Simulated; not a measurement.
# How long does r²SCAN take for C4H8OS2Si?

C4H8OS2Si (SMILES O=C1CSCC1S[SiH3]) has 16 atoms, and is taken here as neutral and with spin multiplicity 1. A run at the r²SCAN-D4/def2-SVP level (164 basis functions) took 2.6 s, on 4 threads of an Arm Neoverse V2. Every run below took under ten seconds.

Neighbour distances include: Si–S 2.17 Å, C–S 1.81 to 1.84 Å, C–O 1.21 Å, C–C 1.50 to 1.51 Å. Single points, run with an electronic-structure code. Each one ran with 4 threads of an Arm Neoverse V2.

| Method | Basis | Energy (hartree) | Wall time | Notes |
| --- | --- | --- | --- | --- |
| r²SCAN-D4 | def2-SVP (164 functions) | −1317.62814 | 2.6 s | no search from other starts |
| HF | STO-3G (60 functions) | −1300.10018 | 0.26 s |  |

No cost ratio is given, since the runs differ in settings.

The r²SCAN-D4/def2-SVP run was launched with `dft run input.yaml --threads 4 --pin off --max-ram 7830MiB --events-out events.jsonl --progress --plain --runs-dir runs`.

Each time is the wall time of a single run on a host shared with other jobs, which makes it rough. The times of the program are those of a development build of December 2026. Unless noted, its times include a search for a lower state from other starts. Results belong to these settings; their convergence is not shown here.
